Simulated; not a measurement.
# What PBE and PBE0 cost for TiSi2H4O3F2

TiSi2H4O3F2 has 12 atoms, and is taken here with a charge of +1 and with spin multiplicity 2. A run at the PBE0-D4/def2-TZVP level (298 basis functions) took 24 s, on 4 threads of an Arm Neoverse V2.

Neighbour distances include: Ti–Si 3.21 Å, Ti–F 1.76 Å, Ti–O 1.80 Å, Si–O 1.68 to 1.69 Å. Single points, computed with an electronic-structure code. Settings: def2-TZVP (298 functions); unrestricted; no search from other starts. Hardware for each run: 4 threads of an Arm Neoverse V2.

| Method | Energy (hartree) | Wall time | Notes |
| --- | --- | --- | --- |
| BLYP-D4 | −1856.55038 | 9.0 s | started from an earlier run |
| PBE-D4 | −1855.59989 | 7.5 s | started from an earlier run |
| PBE0-D4 | −1855.62195 | 24 s |  |

No ratio to PBE-D4 is drawn for PBE0-D4, since the runs differ in settings.

The PBE0-D4 run was launched with `dft run in.yaml --threads 4 --pin off --events-out ev --progress --plain --max-ram 4787MiB`.

Times are wall-clock times, each measured once on a host shared with other jobs, which makes it rough. The times of the program are those of a development build of December 2026. The results hold for the settings shown, and need not be converged.
